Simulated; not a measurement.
Timings for CH4Be: PBE0 and CCSD(T)

CH4Be has 6 atoms, and is taken here as neutral and with spin multiplicity 3, which need not be its ground state. A run at the CCSD(T)/def2-TZVPP level (106 basis functions) needed 15 s, on 1 thread of an Arm Neoverse V1. Every run below took under a minute.

Neighbour distances: Be–C 2.01 Å, C–H 1.09 to 1.23 Å, Be–H 1.48 Å. Single points, computed with an electronic-structure code. Settings: unrestricted. Hardware for each run: 1 thread of an Arm Neoverse V1.

Method   Basis                       Energy (hartree)  Correlation energy (hartree)  Dipole (D)  Wall time  Notes
PBE0     def2-TZVPD (95 functions)   −55.03546         –                             2.65        3.3 s      also forces
CCSD(T)  def2-TZVPP (106 functions)  −54.98877         −0.28052                      –           15 s       1 frozen orbital

No cost ratio is given, since the runs differ in settings.

The CCSD(T)/def2-TZVPP run was launched with:
    dft run input.yaml --threads 1 --pin off --max-ram 2610MiB --events-out events.jsonl --progress --plain --runs-dir runs

Times are wall-clock times, each measured once on a host shared with other jobs, which makes it rough. The program was a development build of December 2026, and later builds may differ in speed. Unless noted, its times include a search for a lower state from other starts. Results belong to these settings; their convergence is not shown here.
